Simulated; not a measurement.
# Timings for Si2SbH2: HF and r²SCAN

Si2SbH2 (SMILES [Si]#[Sb]=[SiH2]) has 5 atoms, and is taken here as neutral and with spin multiplicity 2. A run at the r²SCAN-D4/def2-SVP level (72 basis functions) needed 14 s, on 1 thread of an AMD EPYC (Zen 3). Every run below took under a minute.

Neighbour distances: Si–Sb 2.38 to 2.53 Å, Si–H 1.45 to 1.46 Å. Single points, computed with an electronic-structure code. Settings: unrestricted. Each run used 1 thread of an AMD EPYC (Zen 3).

| Method | Basis | Energy (hartree) | Wall time | Notes |
| --- | --- | --- | --- | --- |
| r²SCAN-D4 | def2-SVP (72 functions) | −820.20693 | 14 s | no search from other starts; core potential |
| HF | STO-3G (47 functions) | −6823.63897 | 24 s |  |

No cost ratio is given, since the runs differ in settings. ⟨S²⟩ of the unrestricted determinant reaches 1.37, against 0.75 for a pure spin state.

The r²SCAN-D4/def2-SVP run was launched with `dft run input.yaml --threads 1 --pin off --max-ram 2610MiB --events-out events.jsonl --progress --plain --runs-dir runs`.

Times are wall-clock times, each measured once on a host shared with other jobs, which makes it rough. The times of the program are those of a development build of December 2026. Unless noted, its times include a search for a lower state from other starts. The results hold for the settings shown, and need not be converged.
